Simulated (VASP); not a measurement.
# What LDA and r²SCAN cost for KPrS2

The system is a crystal of composition KPrS2. A run at the r²SCAN+U level (4 atoms, 5×5×5 k mesh) needed 43 min in VASP, with 1 MPI rank on an Intel Xeon 6975P-C (Granite Rapids).

Cell: 4 atoms, space group R-3m, edges of 7.875 Å, angles of 30.4°, 27.77 Å³ per atom. Single points with forces and stress, computed with VASP 6.6.1. Settings: a 5×5×5 k mesh.

| Method | Basis | Gap (eV) | Pressure (GPa) | Largest force (eV/Å) | Net moment (μB) | Wall time | Hardware | Notes |
| --- | --- | --- | --- | --- | --- | --- | --- | --- |
| LDA+U | PAW (K_sv, Pr, S), 600 eV | none | −1.5 | 0.302 | 2.00 | 53 min | 1 MPI rank, AMD EPYC 9R14 (Zen 4) | U = 6 eV on Pr; spin-polarised; also populations |
| PBEsol+U | PAW (K_sv, Pr, S), 600 eV | 0.07 | −1.5 | 0.057 | – | 12 min | 1 MPI rank, AMD EPYC (Zen 5) | U = 1 eV on Pr; no spin polarisation |
| r²SCAN+U | PAW (K_sv, Pr, S), 520 eV | 1.51 | 1.9 | 0.460 | 2.00 | 43 min | 1 MPI rank, Intel Xeon 6975P-C (Granite Rapids) | U = 2.5 eV on Pr; spin-polarised; also populations and fields on a grid |

No ratio to LDA+U is drawn for r²SCAN+U, since the runs differ in hardware and settings. The time of r²SCAN+U includes a first step with PBE, which took 24 min.

Each step of the r²SCAN+U run was launched with `mpirun -np 1 vasp_std > vasp.out`.

Times are wall-clock times, each measured once on a host shared with other jobs, which makes it rough. Gaps are read on the k mesh, which can miss the band edges. Some runs may not have reached the lowest state. The results hold for the settings shown, and need not be converged.
